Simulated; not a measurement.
# C3H12AlAs: results and run times by method

C3H12AlAs has 17 atoms, and is taken here as neutral and with spin multiplicity 1. A run at the CCSD(T)/def2-TZVPP level finished in 7.1 s, on one NVIDIA H100 GPU and 4 threads of an AMD EPYC 7R13 (Zen 3). Every run below took under a minute.

Neighbour distances: Al–As 2.70 Å, Al–C 1.98 Å, As–H 1.51 Å, C–H 1.10 to 1.11 Å. Single points, computed with an electronic-structure code. Settings: def2-TZVPP. Each run used one NVIDIA H100 GPU and 4 threads of an AMD EPYC 7R13 (Zen 3).

| Method | Energy (hartree) | Dipole (D) | Wall time | Notes |
| --- | --- | --- | --- | --- |
| LDA | −2594.37069 | 3.02 | 1.9 s | also forces |
| PBE-D4 | −2599.26021 | 2.99 | 2.6 s | also forces |
| B97M-V | −2599.44607 | 3.06 | 3.9 s | also forces |
| r²SCAN-D4 | −2599.79860 | 3.13 | 2.7 s | also forces |
| B3LYP-D4 | −2600.01204 | 3.04 | 3.6 s | also forces |
| PBE0-D4 | −2599.37776 | 3.15 | 2.7 s | also forces |
| ωB97M-V | −2599.67236 | 3.11 | 3.9 s | also forces |
| PBE-QIDH | −2598.94298 | – | 4.5 s |  |
| MP2 | −2597.68822 | – | 2.8 s |  |
| CCSD(T) | −2597.79077 | – | 7.1 s |  |

No ratio to PBE-D4 is drawn for the higher levels, because of different settings or a GPU on a shared host.

Another geometry was used too. Neighbour distances: Al–As 2.73 Å, Al–C 1.97 Å, As–H 1.51 Å, C–H 1.09 to 1.10 Å. Single points, computed with an electronic-structure code. Settings: def2-TZVPP. Each one ran with 8 threads of an Intel Xeon at 2.5 GHz.

| Method | Energy (hartree) | Correlation energy (hartree) | HOMO–LUMO gap (eV) | Wall time | Notes |
| --- | --- | --- | --- | --- | --- |
| revPBE-D4 | −2599.67279 | – | 4.87 | 11 s |  |
| RPA@PBE | −2598.28120 | −1.57965 | – | 15 s | 17 frozen orbitals |

No cost ratio is given, because of possibly different loads on the hosts.

The RPA@PBE run was launched with `dft run in.yaml --threads 8 --pin off --events-out ev --progress --plain --max-ram 20889MiB`.

Each time is the wall time of a single run on a shared host, where other jobs can slow it. Other jobs may have used the GPU too. The program was a development build of December 2026, and later builds may differ in speed. Unless noted, its times include a search for a lower state from other starts. The results hold for the settings shown, and need not be converged.
